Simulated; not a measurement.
How long does MP2 take for C5H13InO?

C5H13InO has 20 atoms, and is taken here with a charge of +1 and with spin multiplicity 2. A run at the MP2/def2-QZVPP level (814 basis functions) needed 26 s, on one NVIDIA H100 GPU and 2 threads of an AMD EPYC 7R13 (Zen 3). Every run below took under a minute.

Neighbour distances include: In–O 2.01 Å, In–C 2.15 to 2.16 Å, C–O 1.39 Å, C–C 1.52 Å. Single points, run with an electronic-structure code. Settings: unrestricted; core potential. Each one ran with one NVIDIA H100 GPU and 2 threads of an AMD EPYC 7R13 (Zen 3).

Method     Basis                       Energy (hartree)  Correlation energy (hartree)  Wall time  Notes
PBE-D4     def2-TZVPP (418 functions)  −463.16630        –                             14 s
r²SCAN-D4  def2-TZVPP (418 functions)  −463.42493        –                             19 s
B3LYP-D4   def2-TZVPP (418 functions)  −463.60820        –                             16 s
PBE0-D4    def2-TZVPP (418 functions)  −463.18475        –                             15 s
ωB97M-V    def2-TZVPP (418 functions)  −463.29319        –                             20 s
B2PLYP     def2-TZVPP (418 functions)  −463.03089        –                             19 s       10 frozen orbitals
MP2        def2-TZVPP (418 functions)  −462.15240        −1.35709                      13 s       10 frozen orbitals
MP2        def2-QZVPP (814 functions)  −462.42669        −1.61679                      26 s       10 frozen orbitals

No ratio to PBE-D4/def2-TZVPP is drawn for the higher levels, because of different settings or searches for a lower state.

The MP2/def2-QZVPP run was launched with:
    dft run in.yaml --threads 2 --pin off --events-out ev --progress --plain --max-ram 32768MiB --backend cuda --devices 0, --max-vram 18GiB

Times are wall-clock times, each measured once on a host shared with other jobs, which makes it rough. Other jobs may have used the GPU too. The times of the program are those of a development build of December 2026. Unless noted, its times include a search for a lower state from other starts. The results hold for the settings shown, and need not be converged.
